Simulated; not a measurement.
# What HF and r²SCAN cost for C4H9GeNSi

C4H9GeNSi (SMILES [SiH3]c1cc[c]([GeH3])[nH]1) has 16 atoms, and is taken here as neutral and with spin multiplicity 1. A run at the r²SCAN-D4/def2-SVP level (165 basis functions) finished in 7.5 s, on 2 threads of an Intel Xeon at 2.5 GHz (Skylake/Cascade Lake). Every run below took under ten seconds.

Neighbour distances include: Ge–C 1.93 Å, Si–C 1.87 Å, C–N 1.36 Å, C–C 1.38 to 1.40 Å. Single points, run with an electronic-structure code. Each one ran with 2 threads of an Intel Xeon at 2.5 GHz (Skylake/Cascade Lake).
- r²SCAN-D4 (def2-SVP, 165 functions; no search from other starts): 7.5 s; energy −2578.40707 hartree, HOMO–LUMO gap 4.89 eV
- HF (STO-3G, 61 functions): 1.4 s; energy −2545.96597 hartree

No cost ratio is given, since the runs differ in settings.

The r²SCAN-D4/def2-SVP run was launched with `dft run input.yaml --threads 2 --pin off --max-ram 5220MiB --events-out events.jsonl --progress --plain --runs-dir runs`.

Each time is the wall time of a single run on a host shared with other jobs, which makes it rough. The times of the program are those of a development build of December 2026. Unless noted, its times include a search for a lower state from other starts. The results hold for the settings shown, and need not be converged.
